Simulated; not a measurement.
# How long does r²SCAN take for LiSiNH2O?

LiSiNH2O (SMILES O[Si]1=[NH+][Li-]1) has 6 atoms, and is taken here as neutral and with spin multiplicity 1. A run at the r²SCAN-D4/def2-SVP level (65 basis functions) needed 1.4 s, on 1 thread of an Arm Neoverse V2. Every run below took under ten seconds.

Neighbour distances include: Si–O 1.64 Å, Si–N 1.67 Å, Li–Si 2.47 Å, Li–N 1.83 Å. Single points, computed with an electronic-structure code. Each run used 1 thread of an Arm Neoverse V2.

| Method | Basis | Energy (hartree) | Wall time | Notes |
| --- | --- | --- | --- | --- |
| r²SCAN-D4 | def2-SVP (65 functions) | −427.95266 | 1.4 s | no search from other starts |
| HF | STO-3G (26 functions) | −421.70078 | 0.10 s |  |

No cost ratio is given, since the runs differ in settings.

The r²SCAN-D4/def2-SVP run was launched with `dft run input.yaml --threads 1 --pin off --max-ram 2610MiB --events-out events.jsonl --progress --plain --runs-dir runs`.

Times are wall-clock times, each measured once on a host shared with other jobs, which makes it rough. The times of the program are those of a development build of December 2026. Unless noted, its times include a search for a lower state from other starts. Results belong to these settings; their convergence is not shown here.
